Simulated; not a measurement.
# How long does HSE06 take for Ti3SnO8?

The system is a periodic cell of composition Ti3SnO8. A run at the HSE06 level (72 atoms, 1×1×1 k mesh) needed 6.5 min, on 7 threads of an Arm Neoverse V2.

Starting cell: 72 atoms, space group P1, edges of 9.272, 9.272 and 9.022 Å, angles of 90°, 10.77 Å³ per atom. Relaxation of the atoms and part of the cell, run with an electronic-structure code. Further output: populations. Settings: plane waves to 420 eV with PAW; a 1×1×1 shifted k mesh; no spin polarisation. PBEsol took 2.8 min on 7 threads of an Arm Neoverse V2. Result: relaxed volume 10.83 Å³/atom, gap 2.63 eV.

Another cell: 72 atoms, space group P1, edges of 9.308, 9.315 and 8.997 Å, angles of 90°, 10.83 Å³ per atom. Single point with forces, populations and analysis of states, run with an electronic-structure code. Settings: plane waves to 420 eV with PAW; a 1×1×1 k mesh; no spin polarisation. HSE06 took 6.5 min on 7 threads of an Arm Neoverse V2. Result: gap 3.66 eV, largest force 0.396 eV/Å.

The HSE06 run was launched with `dft run in.yaml --threads 7 --pin off --max-ram 13300MiB --runs-dir r --events-out ev --progress --plain`.

Times are wall-clock times, each measured once on a host shared with other jobs, which makes it rough. The times of the program are those of a development build of December 2026. Gaps are read on the k mesh, which can miss the band edges. The 1×1×1 mesh is coarse, and a denser one would cost more. The results hold for the settings shown, and need not be converged.
